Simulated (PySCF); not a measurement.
# How long does PBE0 take for CH8B2?

CH8B2 has 11 atoms, and is taken here as neutral and with spin multiplicity 1. An NMR calculation at the PBE0/pcSseg-1 level (91 basis functions) took 3.1 s in PySCF, on 1 thread of an Arm Neoverse V2. Every run below took under ten seconds.

Neighbour distances: B–C 1.56 Å, C–H 1.09 Å, B–H 1.17 to 1.19 Å. No bond of normal length joins CH5B and BH3, which come within 1.76 Å. NMR calculations, run with PySCF 2.14.0 (with in-house routines). Settings: pcSseg-1 (91 functions); density fitting; continuum solvent, chloroform. Each run used 1 thread of an Arm Neoverse V2.
- B97-D: 3.0 s; mean C shielding 164.8 ppm, mean H shielding 27.84 ppm, HOMO–LUMO gap 5.61 eV
- PBE: 3.0 s; mean C shielding 162.5 ppm, mean H shielding 27.36 ppm, HOMO–LUMO gap 5.31 eV
- PBE0: 3.1 s; mean C shielding 169.3 ppm, mean H shielding 27.56 ppm, HOMO–LUMO gap 7.90 eV

With matching settings and hardware, PBE0 took about as long as PBE.

Each time is the wall time of a single run on a shared host, where other jobs can slow it. The results hold for the settings shown, and need not be converged.
